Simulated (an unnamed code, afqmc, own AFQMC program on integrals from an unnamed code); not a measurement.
# Timings for WHO: PBE, CCSDT(Q) and more

WHO has 3 atoms, and is taken here with a charge of +1 and with spin multiplicity 3, which need not be its ground state. A run at the CCSDT(Q)/def2-SVP level (51 basis functions) finished in 7.5 min in the unnamed code, on 1 thread of an Arm Neoverse V2. Every run below took under ten minutes.

Neighbour distances: W–O 1.79 Å, O–H 0.97 Å. Single points, computed with the unnamed code. Settings: core potential.

| Method | Basis | Energy (hartree) | Correlation energy (hartree) | Wall time | Hardware | Notes |
| --- | --- | --- | --- | --- | --- | --- |
| BLYP | def2-TZVPP (101 functions) | −142.54736 | – | 9.5 s | 1 × NVIDIA H100 + 2 threads, AMD EPYC 7R13 (Zen 3) | unrestricted |
| PBE | def2-TZVPP (101 functions) | −142.52265 | – | 18 s | 1 × NVIDIA H100 + 2 threads, AMD EPYC 7R13 (Zen 3) | unrestricted |
| r²SCAN | def2-TZVPP (101 functions) | −142.57057 | – | 25 s | 1 × NVIDIA H100 + 2 threads, AMD EPYC 7R13 (Zen 3) | unrestricted |
| HF | def2-TZVPP (101 functions) | −141.57370 | – | 19 s | 1 thread, AMD EPYC 7R13 (Zen 3) | unrestricted |
| B3LYP | def2-TZVPP (101 functions) | −142.58677 | – | 6.5 s | 1 × NVIDIA H100 + 2 threads, AMD EPYC 7R13 (Zen 3) | unrestricted |
| PBE0 | def2-TZVPP (101 functions) | −142.47350 | – | 9.5 s | 1 × NVIDIA H100 + 2 threads, AMD EPYC 7R13 (Zen 3) | unrestricted |
| ωB97M-V | def2-TZVPP (101 functions) | −142.44710 | – | 25 s | 1 × NVIDIA H100 + 2 threads, AMD EPYC 7R13 (Zen 3) | unrestricted |
| B2PLYP | def2-TZVPP (101 functions) | −142.32242 | – | 19 s | 1 × NVIDIA H100 + 2 threads, AMD EPYC 7R13 (Zen 3) | 5 frozen orbitals; unrestricted |
| MP2 | def2-SVP (51 functions) | −141.71181 | −0.28825 | 4.9 s | 1 thread, Arm Neoverse V2 | 5 frozen orbitals; restricted open-shell; also forces |
| RPA@PBE | def2-TZVPP (101 functions) | −142.11337 | −0.57875 | 13 s | 1 × NVIDIA H100 + 2 threads, AMD EPYC 7R13 (Zen 3) | 5 frozen orbitals; unrestricted |
| CCSD(T) | def2-SVP (51 functions) | −141.86849 | −0.44493 | 8.5 s | 1 thread, Arm Neoverse V2 | no frozen orbitals; restricted open-shell |
| CCSDT(Q) | def2-SVP (51 functions) | −141.74280 | −0.31923 | 7.5 min | 1 thread, Arm Neoverse V2 | 5 frozen orbitals; restricted open-shell |

No ratio to PBE/def2-TZVPP is drawn for the higher levels, because of different hardware or settings or searches for a lower state. ⟨S²⟩ of the unrestricted determinant reaches 2.99, against 2.00 for a pure spin state. The T1 diagnostic reaches 0.071, so coupled cluster is less dependable here than usual.

Another geometry was used too. Neighbour distances: W–O 1.84 Å, O–H 0.97 Å. Single point, run with afqmc (an in-house AFQMC program). Settings: def2-SVP (51 functions); restricted open-shell; 12 correlated electrons; integrals made beforehand. AFQMC/CISD (phaseless, with the CISD trial state; statistical error 0.17 millihartree) result: energy −141.73650 hartree.

The CCSDT(Q)/def2-SVP run was launched with `dft run in.yaml --threads 1 --pin off --events-out ev --progress --plain --max-ram 2393MiB`.

Times are wall-clock times, each measured once on a host shared with other jobs, which makes it rough. Other jobs may have used the GPU too. The times of the unnamed code are those of a development build of December 2026. Unless noted, its times include a search for a lower state from other starts. The results hold for the settings shown, and need not be converged.
